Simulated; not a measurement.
What PBE and CCSD(T) cost for C3H12AlInO3

C3H12AlInO3 has 20 atoms, and is taken here as neutral and with spin multiplicity 1. A run at the CCSD(T)/def2-TZVPP level needed 25 s, on one NVIDIA H100 GPU and 4 threads of an AMD EPYC 7R13 (Zen 3).

Neighbour distances include: In–Al 2.95 Å, In–O 2.20 Å, In–C 2.14 to 2.51 Å, Al–O 1.72 to 1.84 Å. Single points, run with an electronic-structure code. Settings: def2-TZVPP; core potential. Hardware for each run: one NVIDIA H100 GPU and 4 threads of an AMD EPYC 7R13 (Zen 3).

Method     Energy (hartree)  Dipole (D)  Wall time  Notes
PBE-D4     −779.59732        2.39        2.9 s      also forces
r²SCAN-D4  −780.00740        2.43        3.2 s      also forces
B3LYP-D4   −780.26480        2.49        2.7 s      also forces
PBE0-D4    −779.64178        2.46        3.0 s      also forces
ωB97M-V    −779.92912        2.44        4.1 s      also forces
B2PLYP     −779.54811        –           3.5 s
MP2        −778.31780        –           2.3 s
CCSD(T)    −778.42042        –           25 s

No ratio to PBE-D4 is drawn for the higher levels, because of different settings or a GPU on a shared host.

Each time is the wall time of a single run on a shared host, where other jobs can slow it. Other jobs may have used the GPU too. The program was a development build of December 2026, and later builds may differ in speed. Unless noted, its times include a search for a lower state from other starts. The results hold for the settings shown, and need not be converged.
